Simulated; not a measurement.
The cost of calculations on LaH3O3

The system is a crystal of composition LaH3O3. A relaxation of cell and atoms at the r²SCAN level (14 atoms, 6×6×6 k mesh) took 57 s, on 4 threads of an Intel Xeon at 2.7 GHz. Every run below took under a minute.

Starting cell: 14 atoms, space group P6_3/m, edges of 6.529, 6.529 and 3.859 Å, angles of 90°, 90° and 120°, 10.18 Å³ per atom. Relaxations of cell and atoms, run with an electronic-structure code. Settings: a 6×6×6 k mesh; no spin polarisation.

Method  Basis        Relaxed volume (Å³/atom)  Gap (eV)  Wall time  Hardware                          Notes
LDA     PAW, 420 eV  9.47                      3.70      41 s       4 threads, Arm Neoverse V2        also fields on a grid
PBEsol  PAW, 420 eV  9.89                      3.69      32 s       4 threads, AMD EPYC 7R43 (Zen 3)
r²SCAN  PAW, 500 eV  10.20                     4.24      57 s       4 threads, Intel Xeon at 2.7 GHz

No ratio to LDA is drawn for r²SCAN, since the runs differ in hardware and settings.

The r²SCAN run was launched with:
    dft run input.yaml --threads 4 --pin off --max-ram 10240MiB --backend cpu --events-out ev --progress --plain --runs-dir out

Times are wall-clock times, each measured once on a shared host, where other jobs can slow it. The program was a development build of December 2026, and later builds may differ in speed. Gaps are read on the k mesh, which can miss the band edges. The results hold for the settings shown, and need not be converged.
